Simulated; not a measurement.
# What PBE and CCSD(T) cost for AlHO2Cl

AlHO2Cl (SMILES [O-][Al]([OH])[Cl]) has 5 atoms, and is taken here with a charge of −1 and with spin multiplicity 1. A run at the CCSD(T)/def2-TZVPPD level (196 basis functions) took 59 s, on 2 threads of an Arm Neoverse V2.

Neighbour distances: Al–Cl 2.21 Å, Al–O 1.62 to 1.74 Å, O–H 0.96 Å. Single points, run with an electronic-structure code. Settings: def2-TZVPPD (196 functions). Each run used 2 threads of an Arm Neoverse V2.

| Method | Energy (hartree) | Correlation energy (hartree) | HOMO–LUMO gap (eV) | Wall time | Notes |
| --- | --- | --- | --- | --- | --- |
| PBE-D4 | −853.51345 | – | – | 2.1 s |  |
| r²SCAN-D4 | −853.86134 | – | – | 4.2 s |  |
| B3LYP-D4 | −854.03426 | – | – | 3.3 s |  |
| PBE0-D4 | −853.56026 | – | 4.66 | 3.3 s |  |
| ωB97M-V | −853.91325 | – | – | 8.5 s |  |
| CCSD(T) | −852.81760 | −0.81679 | – | 59 s | 12 frozen orbitals |

With matching settings and hardware, r²SCAN-D4 took about 2.0 times as long as PBE-D4, ωB97M-V about 4.1 times and CCSD(T) about 28 times.

The CCSD(T) run was launched with `dft run in.yaml --threads 2 --pin off --events-out ev --progress --plain --max-ram 4352MiB`.

Times are wall-clock times, each measured once on a host shared with other jobs, which makes it rough. The program was a development build of December 2026, and later builds may differ in speed. Unless noted, its times include a search for a lower state from other starts. The results hold for the settings shown, and need not be converged.
